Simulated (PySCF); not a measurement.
C7H7F: results and run times by method

C7H7F (SMILES C#CC1CC12CC2F) has 15 atoms, and is taken here as neutral and with spin multiplicity 1. A TDDFT calculation at the PBE0/def2-SVPD level (219 basis functions) needed 32 s in PySCF, on 1 thread of an Intel Xeon Platinum 8488C (Sapphire Rapids). Every run below took under a minute.

Neighbour distances: C–F 1.37 Å, C–C 1.20 to 1.52 Å, C–H 1.05 to 1.09 Å. TDDFT calculations with polarisability, computed with PySCF 2.14.0 (with in-house routines). Settings: density fitting. Hardware for each run: 1 thread of an Intel Xeon Platinum 8488C (Sapphire Rapids).

Method  Basis                      Lowest singlet excitation (eV)  HOMO–LUMO gap (eV)  Wall time  Notes
B97-D   MINI (47 functions)        6.08                            5.98                6.1 s      3 singlets and 2 triplets
PBE0    def2-SVPD (219 functions)  6.40                            7.92                32 s       6 singlets and 2 triplets

No cost ratio is given, since the runs differ in settings.

Each time is the wall time of a single run on a host shared with other jobs, which makes it rough. Results belong to these settings; their convergence is not shown here.
